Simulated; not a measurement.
The cost of calculations on V2CuO6

The system is a periodic cell of composition V2CuO6. A run at the r²SCAN level (9 atoms, 6×5×4 k mesh) needed 76 s, on 2 threads of an Intel Xeon Platinum 8375C (Ice Lake). Every run below took under five minutes.

Cell: 9 atoms, space group P-1, edges of 3.654, 4.968 and 6.796 Å, angles of 76.7°, 85.4° and 74°, 12.82 Å³ per atom. Single points with forces, stress, populations and field gradients, computed with an electronic-structure code. Settings: a 6×5×4 k mesh; spin-polarised. Each run used 2 threads of an Intel Xeon Platinum 8375C (Ice Lake).

Method  Basis                         Gap (eV)  Pressure (GPa)  Largest force (eV/Å)  Net moment (μB)  Wall time  Notes
LDA+U   PAW (an earlier set), 420 eV  1.01      −7.6            0.232                 1.00             60 s       U = 4 eV on Cu
r²SCAN  PAW (an earlier set), 500 eV  1.34      −3.1            0.198                 1.00             76 s

No ratio is drawn from the two times, since the runs differ in settings.

The r²SCAN run was launched with:
    dft run input.yaml --threads 2 --pin off --max-ram 5120MiB --backend cpu --events-out ev --progress --plain --runs-dir out

Times are wall-clock times, each measured once on a shared host, where other jobs can slow it. The times of the program are those of a development build of December 2026. With spin, its times can include a search for a lower state. Gaps are read on the k mesh, which can miss the band edges. Some runs may not have reached the lowest state. Results belong to these settings; their convergence is not shown here.
